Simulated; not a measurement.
Mn3O3: results and run times by method

Mn3O3 has 6 atoms, and is taken here with a charge of +1 and with spin multiplicity 1. A run at the CCSD(T)/def2-SVP level (135 basis functions) finished in 4.7 min, on 4 threads of an AMD EPYC 7R43 (Zen 3), building on an earlier run. Every run below took under five minutes.

Neighbour distances: Mn–Mn 3.12 to 3.14 Å, Mn–O 1.65 to 1.68 Å. Single points, run with an electronic-structure code. Settings: no search from other starts; started from an earlier run. Each one ran with 4 threads of an AMD EPYC 7R43 (Zen 3).

Method     Basis                      Energy (hartree)  Correlation energy (hartree)  HOMO–LUMO gap (eV)  Wall time  Notes
BLYP-D4    def2-TZVP (228 functions)  −3678.72756       –                             –                   7.0 s
revPBE-D4  def2-TZVP (228 functions)  −3678.19081       –                             –                   6.5 s
r²SCAN-D4  def2-TZVP (228 functions)  −3678.27266       –                             0.15                36 s
B3LYP-D4   def2-TZVP (228 functions)  −3678.43650       –                             2.11                50 s
PBE0-D4    def2-TZVP (228 functions)  −3677.39996       –                             2.52                67 s
MP2        def2-TZVP (228 functions)  −3675.47719       −2.29188                      –                   2.1 min    18 frozen orbitals
CCSD(T)    def2-SVP (135 functions)   −3674.28394       −1.84161                      –                   4.7 min    18 frozen orbitals

No ratio to BLYP-D4/def2-TZVP is drawn for the higher levels, because of different settings or a start from an earlier run. The T1 diagnostic reaches 0.085, so coupled cluster is less dependable here than usual.

The CCSD(T)/def2-SVP run was launched with:
    dft run in.yaml --threads 4 --pin off --events-out ev --progress --plain --max-ram 4787MiB

Each time is the wall time of a single run on a host shared with other jobs, which makes it rough. The program was a development build of December 2026, and later builds may differ in speed. The results hold for the settings shown, and need not be converged.
